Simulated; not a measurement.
C2H6O2Si: results and run times by method

C2H6O2Si (SMILES OC[SiH]1CO1) has 11 atoms, and is taken here as neutral and with spin multiplicity 1. A run at the CCSD(T)/def2-TZVPP level (250 basis functions) took 2.8 min, on 4 threads of an Arm Neoverse V1. Every run below took under five minutes.

Neighbour distances include: Si–O 1.66 Å, Si–C 1.81 to 1.88 Å, C–O 1.42 to 1.48 Å, Si–H 1.48 Å. Single points, computed with an electronic-structure code. Each run used 4 threads of an Arm Neoverse V1.

Method        Basis                       Energy (hartree)  Correlation energy (hartree)  HOMO–LUMO gap (eV)  Dipole (D)  Wall time  Notes
LDA           def2-TZVPP (250 functions)  −516.86488        –                             4.77                –           1.3 s
BLYP-D4       def2-TZVPP (250 functions)  −519.79003        –                             4.87                –           2.1 s
B97M-V        def2-TZVPP (250 functions)  −519.72017        –                             5.46                –           9.0 s
r²SCAN-D4     def2-TZVPP (250 functions)  −519.69375        –                             5.50                1.60        5.0 s      also forces
CAM-B3LYP-D4  def2-TZVPP (250 functions)  −519.75919        –                             9.45                –           3.3 s
HSE06-D4      def2-TZVPP (250 functions)  −519.44891        –                             6.34                –           3.2 s
PBE0-D4       def2-TZVPP (250 functions)  −519.46719        –                             7.11                –           2.9 s
B2PLYP        def2-TZVPP (250 functions)  −519.54835        –                             –                   –           5.5 s      9 frozen orbitals
MP2           def2-QZVPP (478 functions)  −518.98112        −1.00381                      –                   –           23 s       9 frozen orbitals
RPA@PBE       def2-TZVPP (250 functions)  −519.39938        −1.50506                      –                   –           5.5 s      9 frozen orbitals
CCSD(T)       def2-TZVPP (250 functions)  −518.96284        −1.00583                      –                   –           2.8 min    9 frozen orbitals

On like hardware and at like settings, B2PLYP/def2-TZVPP took about 4.2 times as long as LDA/def2-TZVPP, RPA@PBE/def2-TZVPP about 4.2 times and CCSD(T)/def2-TZVPP about 130 times. No ratio to LDA/def2-TZVPP is drawn for r²SCAN-D4/def2-TZVPP or MP2/def2-QZVPP, since the runs differ in settings.

The CCSD(T)/def2-TZVPP run was launched with:
    dft run in.yaml --threads 4 --pin off --events-out ev --progress --plain --max-ram 10444MiB

Each time is the wall time of a single run on a host shared with other jobs, which makes it rough. The program was a development build of December 2026, and later builds may differ in speed. Unless noted, its times include a search for a lower state from other starts. Results belong to these settings; their convergence is not shown here.
